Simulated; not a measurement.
# How long does CCSD(T) take for C3H8BFS?

C3H8BFS (SMILES CCB(F)SC) has 14 atoms, and is taken here as neutral and with spin multiplicity 3, which need not be its ground state. A run at the CCSD(T)/def2-SVP level (128 basis functions) needed 2.5 min, on 2 threads of an Intel Xeon at 2.7 GHz.

Neighbour distances include: C–S 1.81 Å, B–S 1.94 Å, B–F 1.36 Å, C–C 1.54 Å. Single points, computed with an electronic-structure code. Settings: unrestricted. Hardware for each run: 2 threads of an Intel Xeon at 2.7 GHz.

| Method | Basis | Energy (hartree) | Correlation energy (hartree) | Wall time | Notes |
| --- | --- | --- | --- | --- | --- |
| MP2 | def2-TZVPP (309 functions) | −641.00717 | −1.02667 | 48 s | 10 frozen orbitals |
| CCSD(T) | def2-SVP (128 functions) | −640.46528 | −0.90649 | 2.5 min | 10 frozen orbitals |

No ratio is drawn from the two times, since the runs differ in settings.

The CCSD(T)/def2-SVP run was launched with `dft run input.yaml --threads 2 --pin off --max-ram 4350MiB --events-out events.jsonl --progress --plain --runs-dir runs`.

Each time is the wall time of a single run on a shared host, where other jobs can slow it. The program was a development build of December 2026, and later builds may differ in speed. Unless noted, its times include a search for a lower state from other starts. Results belong to these settings; their convergence is not shown here.
